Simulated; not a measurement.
# Timings for Mg31CoO32: PBEsol and HSE06

The system is a supercell of composition Mg31CoO32 with a charge of −1 per cell. A run at the HSE06 level (64 atoms, 1×1×1 shifted k mesh) finished in 16 s, on one NVIDIA GB200 GPU and 8 threads of an Arm Neoverse V2. Every run below took under a minute.

Cell: 64 atoms, edges of 8.429 Å, angles of 90°, 9.36 Å³ per atom. Single point with forces, populations and analysis of states, computed with an electronic-structure code. Settings: plane waves to 420 eV with PAW; a 1×1×1 shifted k mesh; no spin polarisation; symmetry off. HSE06 took 16 s on one NVIDIA GB200 GPU and 8 threads of an Arm Neoverse V2. Result: gap 2.99 eV, largest force 0.181 eV/Å.

Starting cell: 64 atoms, edges of 8.429 Å, angles of 90°, 9.36 Å³ per atom. Its atoms' positions may differ from those above. Relaxation of the atoms, computed with an electronic-structure code. Further output: populations. Settings: plane waves to 420 eV with PAW; a 1×1×1 shifted k mesh; spin-polarised; symmetry off. PBEsol took 4.6 s on one NVIDIA GB200 GPU and 8 threads of an Arm Neoverse V2. Result: gap 1.41 eV, net moment 2.00 μB.

The HSE06 run was launched with `dft run in.yaml --threads 8 --pin off --max-ram 118750MiB --runs-dir r --events-out ev --progress --plain --backend cuda --devices 0, --max-vram 170GiB`.

Times are wall-clock times, each measured once on a shared host, where other jobs can slow it. Other jobs may have used the GPU too. The times of the program are those of a development build of December 2026. With spin, its times can include a search for a lower state. Gaps lie between the cell's highest filled and lowest empty level on the k mesh. The 1×1×1 mesh is coarse, and a denser one would cost more. The results hold for the settings shown, and need not be converged.
